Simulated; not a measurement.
The cost of calculations on CHAlCl2O2

CHAlCl2O2 has 7 atoms, and is taken here as neutral and with spin multiplicity 1. A run at the CCSD(T)/def2-TZVPP level (233 basis functions) finished in 1.8 min, on 4 threads of an Arm Neoverse V2. Every run below took under five minutes.

Neighbour distances: Al–Cl 2.10 Å, Al–O 2.15 Å, C–O 1.14 to 1.17 Å, Al–H 1.57 Å. Single points, run with an electronic-structure code. Hardware for each run: 4 threads of an Arm Neoverse V2.

Method     Basis                       Energy (hartree)  Correlation energy (hartree)  HOMO–LUMO gap (eV)  Wall time  Notes
LDA        def2-TZVPP (233 functions)  −1346.84458       –                             –                   0.95 s
PBE-D4     def2-TZVPP (233 functions)  −1351.57619       –                             –                   1.6 s
B97M-V     def2-TZVPP (233 functions)  −1351.94831       –                             –                   6.5 s
r²SCAN-D4  def2-TZVPP (233 functions)  −1352.10787       –                             –                   3.6 s
HF         STO-3G (43 functions)       −1334.02891       –                             –                   0.15 s
B3LYP-D4   def2-TZVPP (233 functions)  −1352.34252       –                             –                   2.3 s
PBE0-D4    def2-TZVPP (233 functions)  −1351.66480       –                             7.85                2.7 s
ωB97M-V    def2-TZVPP (233 functions)  −1352.17678       –                             –                   7.5 s
PBE-QIDH   def2-TZVPP (233 functions)  −1351.37888       –                             –                   4.5 s      18 frozen orbitals
MP2        def2-QZVPP (411 functions)  −1350.58862       −1.14291                      –                   13 s       18 frozen orbitals
RPA@PBE    def2-TZVPP (233 functions)  −1350.97929       −1.65038                      –                   3.9 s      18 frozen orbitals
CCSD(T)    def2-TZVPP (233 functions)  −1350.53405       −1.12917                      –                   1.8 min    18 frozen orbitals

On like hardware and at like settings, PBE-QIDH/def2-TZVPP took about 2.7 times as long as PBE-D4/def2-TZVPP, RPA@PBE/def2-TZVPP about 2.3 times and CCSD(T)/def2-TZVPP about 67 times. No ratio to PBE-D4/def2-TZVPP is drawn for MP2/def2-QZVPP, since the runs differ in settings.

The CCSD(T)/def2-TZVPP run was launched with:
    dft run in.yaml --threads 4 --pin off --events-out ev --progress --plain --max-ram 9574MiB

Times are wall-clock times, each measured once on a host shared with other jobs, which makes it rough. The times of the program are those of a development build of December 2026. Unless noted, its times include a search for a lower state from other starts. The results hold for the settings shown, and need not be converged.
